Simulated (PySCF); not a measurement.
# How long does PBE0 take for C6H11B?

C6H11B (SMILES CB(C)C1C2CC21) has 18 atoms, and is taken here as neutral and with spin multiplicity 1. An NMR calculation at the PBE0/pcSseg-1 level (174 basis functions) needed 19 s in PySCF, on 1 thread of an Arm Neoverse V2.

Neighbour distances: C–C 1.46 to 1.51 Å, B–C 1.57 Å, C–H 1.09 to 1.11 Å. NMR calculations, run with PySCF 2.14.0 (with in-house routines). Settings: pcSseg-1 (174 functions); density fitting. Each one ran with 1 thread of an Arm Neoverse V2.

| Method | Mean C shielding (ppm) | Mean H shielding (ppm) | HOMO–LUMO gap (eV) | Wall time | Notes |
| --- | --- | --- | --- | --- | --- |
| PBE0 | 164.9 | 30.35 | 6.69 | 19 s | also field gradients |
| WP04 | 153.0 | 30.71 | 5.91 | 17 s |  |

No ratio is drawn from the two times, since the runs differ in settings.

Each time is the wall time of a single run on a host shared with other jobs, which makes it rough. The results hold for the settings shown, and need not be converged.
